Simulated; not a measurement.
# What PBE and PBE0 cost for C2H7In

C2H7In has 10 atoms, and is taken here with a charge of +1 and with spin multiplicity 2. A run at the PBE0-D4/def2-TZVP level (154 basis functions) needed 2.7 s, on 4 threads of an Arm Neoverse V2, building on an earlier run.

Neighbour distances: In–C 2.18 Å, In–H 1.74 Å, C–H 1.10 Å. Single points, computed with an electronic-structure code. Settings: def2-TZVP (154 functions); unrestricted; no search from other starts; core potential; started from an earlier run. Hardware for each run: 4 threads of an Arm Neoverse V2.

| Method | Energy (hartree) | Wall time |
| --- | --- | --- |
| PBE-D4 | −270.11407 | 3.0 s |
| r²SCAN-D4 | −270.24820 | 5.5 s |
| PBE0-D4 | −270.12585 | 2.7 s |

No ratio to PBE-D4 is drawn for r²SCAN-D4 or PBE0-D4, because of a start from an earlier run.

The PBE0-D4 run was launched with `dft run in.yaml --threads 4 --pin off --events-out ev --progress --plain --max-ram 3916MiB`.

Times are wall-clock times, each measured once on a host shared with other jobs, which makes it rough. The times of the program are those of a development build of December 2026. Results belong to these settings; their convergence is not shown here.
